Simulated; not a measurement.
# How long does CCSDT(Q) take for Si2HCl?

Si2HCl has 4 atoms, and is taken here as neutral and with spin multiplicity 1. A run at the CCSDT(Q)/cc-pVTZ level (116 basis functions) finished in 22 s, on one NVIDIA H100 GPU and 2 threads of an AMD EPYC 7R13 (Zen 3).

Neighbour distances: Si–Cl 2.04 Å, Si–Si 2.10 Å, Si–H 1.68 Å. Single points, computed with an electronic-structure code.

| Method | Basis | Energy (hartree) | Correlation energy (hartree) | Dipole (D) | Wall time | Hardware | Notes |
| --- | --- | --- | --- | --- | --- | --- | --- |
| PBE | cc-pVTZ (116 functions) | −1039.30122 | – | – | 3.1 s | 1 thread, AMD EPYC 7R13 (Zen 3) | unrestricted |
| r²SCAN | cc-pVTZ (116 functions) | −1039.69525 | – | 0.22 | 9.5 s | 1 thread, AMD EPYC 7R13 (Zen 3) | unrestricted; also forces |
| HF | cc-pVTZ (116 functions) | −1037.92070 | – | – | 16 s | 1 thread, AMD EPYC 7R13 (Zen 3) | unrestricted |
| B3LYP | cc-pVTZ (116 functions) | −1039.82823 | – | – | 4.5 s | 1 thread, AMD EPYC 7R13 (Zen 3) | unrestricted |
| r²SCANh | cc-pVTZ (116 functions) | −1039.68851 | – | – | 12 s | 1 thread, AMD EPYC 7R13 (Zen 3) | unrestricted |
| ωB97M-V | cc-pVTZ (116 functions) | −1039.71604 | – | 0.14 | 19 s | 1 thread, AMD EPYC 7R13 (Zen 3) | unrestricted; also forces |
| B2PLYP | cc-pVTZ (116 functions) | −1039.40703 | – | – | 12 s | 1 thread, AMD EPYC 7R13 (Zen 3) | 15 frozen orbitals; unrestricted |
| MP2 | cc-pVDZ (59 functions) | −1038.19792 | −0.31985 | – | 1.0 s | 1 thread, Intel Xeon Platinum 8375C (Ice Lake) | 15 frozen orbitals; unrestricted; no search from other starts |
| RPA@PBE | cc-pVTZ (116 functions) | −1038.59803 | −0.71333 | – | 6.0 s | 1 thread, AMD EPYC 7R13 (Zen 3) | 15 frozen orbitals; unrestricted |
| MRCISD+Q(8,8) | cc-pVDZ (59 functions) | −1038.24664 | – | – | 15 s | 1 thread, Intel Xeon Platinum 8375C (Ice Lake) | frozen core |
| CCSD(T) | cc-pVTZ (116 functions) | −1038.39355 | −0.47421 | – | 32 s | 1 thread, AMD EPYC 7R13 (Zen 3) | 15 frozen orbitals; also forces |
| CCSDT(Q) | cc-pVDZ (59 functions) | −1038.25121 | −0.37314 | – | 29 s | 1 thread, Intel Xeon Platinum 8375C (Ice Lake) | 15 frozen orbitals |
| CCSDT(Q) | cc-pVTZ (116 functions) | −1038.39704 | −0.47770 | – | 22 s | 1 × NVIDIA H100 + 2 threads, AMD EPYC 7R13 (Zen 3) | 15 frozen orbitals |

With matching settings and hardware, CCSDT(Q)/cc-pVDZ took about 1.9 times as long as MRCISD+Q(8,8)/cc-pVDZ. No ratio to MRCISD+Q(8,8)/cc-pVDZ is drawn for CCSD(T)/cc-pVTZ or CCSDT(Q)/cc-pVTZ, since the runs differ in hardware and settings. ⟨S²⟩ of the unrestricted determinant reaches 0.30, against 0.00 for a pure spin state. CCSDT(Q)/cc-pVTZ lies 3.49 millihartree below CCSD(T)/cc-pVTZ. A busy host probably lengthened the run of CCSDT(Q)/cc-pVTZ.

The CCSDT(Q)/cc-pVTZ run was launched with `dft run in.yaml --threads 2 --pin off --events-out ev --progress --plain --max-ram 24576MiB --backend cuda --devices 0, --max-vram 18GiB`.

Times are wall-clock times, each measured once on a shared host, where other jobs can slow it. Other jobs may have used the GPU too. The times of the program are those of a development build of December 2026. Unless noted, its times include a search for a lower state from other starts. The results hold for the settings shown, and need not be converged.
